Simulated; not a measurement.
# Timings for CHSi: PBE, CCSD(T) and more

CHSi has 3 atoms, and is taken here with a charge of +1 and with spin multiplicity 5, which need not be its ground state. A run at the CCSD(T)/def2-QZVPP level (157 basis functions) needed 12 s, on one NVIDIA H100 GPU and 2 threads of an AMD EPYC 7R13 (Zen 3). Every run below took under a minute.

Neighbour distances: Si–C 1.89 Å, C–H 1.10 Å. Single points, computed with an electronic-structure code.

| Method | Basis | Energy (hartree) | Correlation energy (hartree) | Wall time | Hardware | Notes |
| --- | --- | --- | --- | --- | --- | --- |
| BLYP | 6-31G (24 functions) | −327.55083 | – | 0.51 s | 1 thread, Intel Xeon 6975P-C (Granite Rapids) | unrestricted |
| PBE | 6-31G (24 functions) | −327.36290 | – | 0.48 s | 1 thread, Intel Xeon 6975P-C (Granite Rapids) | unrestricted |
| r²SCAN | 6-31G (24 functions) | −327.52057 | – | 1.1 s | 1 thread, Intel Xeon 6975P-C (Granite Rapids) | unrestricted |
| HF | 6-31G (24 functions) | −326.84550 | – | 0.21 s | 1 thread, Intel Xeon 6975P-C (Granite Rapids) | unrestricted |
| B3LYP | 6-31G (24 functions) | −327.57775 | – | 0.42 s | 1 thread, Intel Xeon 6975P-C (Granite Rapids) | unrestricted |
| PBE0 | 6-31G (24 functions) | −327.39429 | – | 0.36 s | 1 thread, Intel Xeon 6975P-C (Granite Rapids) | unrestricted |
| ωB97M-V | 6-31G (24 functions) | −327.52053 | – | 1.9 s | 1 thread, Intel Xeon 6975P-C (Granite Rapids) | unrestricted |
| B2PLYP | 6-31G (24 functions) | −327.37816 | – | 0.42 s | 1 thread, Intel Xeon 6975P-C (Granite Rapids) | 6 frozen orbitals; unrestricted |
| RPA@PBE | 6-31G (24 functions) | −326.98576 | −0.15603 | 0.87 s | 1 thread, Intel Xeon 6975P-C (Granite Rapids) | 6 frozen orbitals; unrestricted |
| CCSD(T) | 6-31G (24 functions) | −326.93421 | −0.08872 | 0.48 s | 1 thread, Intel Xeon 6975P-C (Granite Rapids) | 6 frozen orbitals; unrestricted |
| CCSD(T) | def2-QZVPP (157 functions) | −327.10321 | −0.18490 | 12 s | 1 × NVIDIA H100 + 2 threads, AMD EPYC 7R13 (Zen 3) | 6 frozen orbitals; unrestricted |
| CCSDT(Q) | 6-31G (24 functions) | −326.93505 | −0.08956 | 1.5 s | 1 thread, Intel Xeon 6975P-C (Granite Rapids) | 6 frozen orbitals; unrestricted |
| CCSDTQ | 6-31G (24 functions) | −326.93507 | −0.08958 | 13 s | 1 thread, Intel Xeon 6975P-C (Granite Rapids) | 6 frozen orbitals; unrestricted |
| full CI | 6-31G (24 functions) | −326.93505 | – | 12 s | 1 thread, Intel Xeon 6975P-C (Granite Rapids) | 6 frozen orbitals; restricted open-shell |

No ratio to PBE/6-31G is drawn for the higher levels, because of different hardware or settings or searches for a lower state. CCSDTQ/6-31G lies 0.86 millihartree below CCSD(T)/6-31G.

The CCSD(T)/def2-QZVPP run was launched with `dft run in.yaml --threads 2 --pin off --events-out ev --progress --plain --max-ram 24576MiB --backend cuda --devices 0, --max-vram 18GiB`.

Times are wall-clock times, each measured once on a shared host, where other jobs can slow it. Other jobs may have used the GPU too. The times of the program are those of a development build of December 2026. Unless noted, its times include a search for a lower state from other starts. The results hold for the settings shown, and need not be converged.
